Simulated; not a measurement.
# The cost of calculations on SiH3SO

SiH3SO (SMILES O[SiH]S) has 6 atoms, and is taken here as neutral and with spin multiplicity 2. A run at the CCSD(T)/def2-TZVPP level (157 basis functions) finished in 76 s, on 2 threads of an Arm Neoverse V1. Every run below took under five minutes.

Neighbour distances include: Si–S 2.14 Å, Si–O 1.65 Å, S–H 1.34 Å, Si–H 1.49 Å. Single points, run with an electronic-structure code. Settings: def2-TZVPP (157 functions); unrestricted. Each run used 2 threads of an Arm Neoverse V1.

| Method | Energy (hartree) | Correlation energy (hartree) | Wall time | Notes |
| --- | --- | --- | --- | --- |
| PBE-D4 | −764.40004 | – | 2.7 s |  |
| r²SCAN-D4 | −764.71020 | – | 6.5 s |  |
| B3LYP-D4 | −764.84384 | – | 3.7 s |  |
| PBE0-D4 | −764.45903 | – | 4.0 s |  |
| ωB97M-V | −764.72459 | – | 13 s |  |
| CCSD(T) | −763.74621 | −0.57498 | 76 s | 11 frozen orbitals |

No ratio to PBE-D4 is drawn for the higher levels, because of different settings or searches for a lower state.

The CCSD(T) run was launched with `dft run in.yaml --threads 2 --pin off --events-out ev --progress --plain --max-ram 4352MiB`.

Times are wall-clock times, each measured once on a shared host, where other jobs can slow it. The times of the program are those of a development build of December 2026. Unless noted, its times include a search for a lower state from other starts. The results hold for the settings shown, and need not be converged.
